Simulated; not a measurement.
# HfZrO4: results and run times by method

HfZrO4 has 6 atoms, and is taken here as neutral and with spin multiplicity 1. A run at the CCSD(T)/def2-TZVP level (204 basis functions) took 4.6 min, on 4 threads of an Arm Neoverse V1, building on an earlier run. Every run below took under five minutes.

Neighbour distances: Hf–Zr 3.02 Å, Hf–O 1.90 to 2.22 Å, Zr–O 1.75 to 2.29 Å, O–O 1.47 Å. Single points, run with an electronic-structure code. Settings: def2-TZVP (204 functions); no search from other starts; core potential; started from an earlier run. Each run used 4 threads of an Arm Neoverse V1.

| Method | Energy (hartree) | Correlation energy (hartree) | HOMO–LUMO gap (eV) | Dipole (D) | Wall time | Notes |
| --- | --- | --- | --- | --- | --- | --- |
| PBE-D4 | −395.96154 | – | 0.52 | 3.43 | 3.4 s | also forces |
| B97M-V | −396.12909 | – | 0.57 | – | 13 s |  |
| r²SCAN-D4 | −396.11297 | – | 0.77 | – | 6.5 s |  |
| PBE0-D4 | −395.85851 | – | 1.85 | – | 4.0 s |  |
| ωB97M-V | −395.96949 | – | 4.97 | – | 13 s |  |
| CCSD(T) | −395.24906 | −1.59481 | – | – | 4.6 min | 4 frozen orbitals |

No ratio to PBE-D4 is drawn for the higher levels, since the runs differ in settings.

The CCSD(T) run was launched with `dft run in.yaml --threads 4 --pin off --events-out ev --progress --plain --max-ram 8704MiB`.

Each time is the wall time of a single run on a shared host, where other jobs can slow it. The program was a development build of December 2026, and later builds may differ in speed. The results hold for the settings shown, and need not be converged.
